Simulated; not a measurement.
# How long does B3LYP take for GeH4SOF2?

GeH4SOF2 has 9 atoms, and is taken here as neutral and with spin multiplicity 1. A geometry optimisation at the B3LYP/def2-SVP level (112 basis functions) needed 23 s, on 4 threads of an Arm Neoverse V2. Every run below took under a minute.

Neighbour distances at the start include: Ge–F 1.73 Å, Ge–O 1.76 Å, Ge–H 1.54 Å, S–H 1.35 to 1.38 Å. No bond of normal length joins GeH2OF2 and H2S, which come within 1.87 Å. Geometry optimisation, computed with an electronic-structure code. Settings: def2-SVP (112 functions). B3LYP took 23 s on 4 threads of an Arm Neoverse V2. Result: energy −2752.06225 hartree, dipole 2.09 D.

Neighbour distances at the start include: Ge–F 1.74 to 1.75 Å, Ge–O 1.78 Å, Ge–H 1.53 Å, S–H 1.36 to 1.38 Å. No bond of normal length joins GeH2OF2 and H2S, which come within 2.21 Å. Geometry optimisation, computed with an electronic-structure code. Settings: def2-SVP (112 functions). PBE took 20 s on 2 threads of an Arm Neoverse V1. Result: energy −2751.23961 hartree, dipole 2.42 D.

The B3LYP run was launched with `dft run input.yaml --threads 4 --pin off --max-ram 5120MiB --backend cpu --events-out ev --progress --plain --runs-dir out`.

Each time is the wall time of a single run on a host shared with other jobs, which makes it rough. The program was a development build of December 2026, and later builds may differ in speed. Unless noted, its times include a search for a lower state from other starts. The results hold for the settings shown, and need not be converged.
